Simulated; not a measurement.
# The cost of calculations on Cs3Cl3

Cs3Cl3 has 6 atoms, and is taken here with a charge of −1 and with spin multiplicity 2. A run at the PBE0-DH/def2-mTZVP level (153 basis functions) took 7.0 s, on 4 threads of an Arm Neoverse V1. Every run below took under a minute.

Neighbour distances: Cs–Cs 4.12 to 4.80 Å, Cs–Cl 3.16 to 3.41 Å. Single points, run with an electronic-structure code. Settings: unrestricted; no search from other starts; core potential. Each one ran with 4 threads of an Arm Neoverse V1.

| Method | Basis | Energy (hartree) | Wall time | Notes |
| --- | --- | --- | --- | --- |
| PBE-D4 | def2-TZVPD (234 functions) | −1440.92807 | 17 s | started from an earlier run |
| r²SCAN-D4 | def2-TZVPD (234 functions) | −1441.41725 | 38 s | started from an earlier run |
| PBE0-D4 | def2-TZVPD (234 functions) | −1441.02058 | 30 s | started from an earlier run |
| PBE0-DH | def2-mTZVP (153 functions) | −1440.86461 | 7.0 s | 15 frozen orbitals |

No ratio to PBE-D4/def2-TZVPD is drawn for r²SCAN-D4/def2-TZVPD, PBE0-D4/def2-TZVPD or PBE0-DH/def2-mTZVP, because of different settings or a start from an earlier run. The highest filled level lies above zero in at least one run, where the extra charge is then held only by the finite basis.

The PBE0-DH/def2-mTZVP run was launched with `dft run in.yaml --threads 4 --pin off --events-out ev --progress --plain --max-ram 3916MiB`.

Each time is the wall time of a single run on a host shared with other jobs, which makes it rough. The times of the program are those of a development build of December 2026. Results belong to these settings; their convergence is not shown here.
